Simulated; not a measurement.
The cost of calculations on CH4FO

CH4FO has 7 atoms, and is taken here with a charge of −1 and with spin multiplicity 1. A run at the CCSD(T)/def2-TZVPPD level (185 basis functions) needed 85 s, on 2 threads of an AMD EPYC 7R43 (Zen 3). Every run below took under five minutes.

Neighbour distances: C–O 1.37 Å, O–H 1.09 Å, C–H 1.10 to 1.11 Å. No bond of normal length joins F and CH4O, which come within 1.29 Å. Single points, run with an electronic-structure code. Each run used 2 threads of an AMD EPYC 7R43 (Zen 3).

Method     Basis                        Energy (hartree)  Correlation energy (hartree)  HOMO–LUMO gap (eV)  Wall time  Notes
BLYP-D4    def2-TZVPPD (185 functions)  −215.68589        –                             –                   3.2 s
PBE-D4     def2-TZVPPD (185 functions)  −215.49198        –                             –                   2.5 s
B97M-V     def2-TZVPPD (185 functions)  −215.64804        –                             –                   9.0 s
r²SCAN-D4  def2-TZVPPD (185 functions)  −215.60984        –                             –                   4.2 s
B3LYP-D4   def2-TZVPPD (185 functions)  −215.73182        –                             –                   4.2 s
PBE0-D4    def2-TZVPPD (185 functions)  −215.48966        –                             5.82                3.2 s
ωB97M-V    def2-TZVPPD (185 functions)  −215.63660        –                             –                   9.5 s
B2PLYP     def2-TZVPPD (185 functions)  −215.57725        –                             –                   7.5 s      3 frozen orbitals
MP2        def2-QZVPPD (327 functions)  −215.37828        −0.77930                      –                   22 s       3 frozen orbitals
RPA@PBE    def2-TZVPPD (185 functions)  −215.67620        −1.12553                      –                   7.0 s      3 frozen orbitals
CCSD(T)    def2-TZVPPD (185 functions)  −215.35329        −0.76280                      –                   85 s       3 frozen orbitals

With matching settings and hardware, B2PLYP/def2-TZVPPD took about 3.0 times as long as PBE-D4/def2-TZVPPD, RPA@PBE/def2-TZVPPD about 2.8 times and CCSD(T)/def2-TZVPPD about 34 times. No ratio to PBE-D4/def2-TZVPPD is drawn for MP2/def2-QZVPPD, since the runs differ in settings.

The CCSD(T)/def2-TZVPPD run was launched with:
    dft run in.yaml --threads 2 --pin off --events-out ev --progress --plain --max-ram 4352MiB

Times are wall-clock times, each measured once on a host shared with other jobs, which makes it rough. The program was a development build of December 2026, and later builds may differ in speed. Unless noted, its times include a search for a lower state from other starts. Results belong to these settings; their convergence is not shown here.
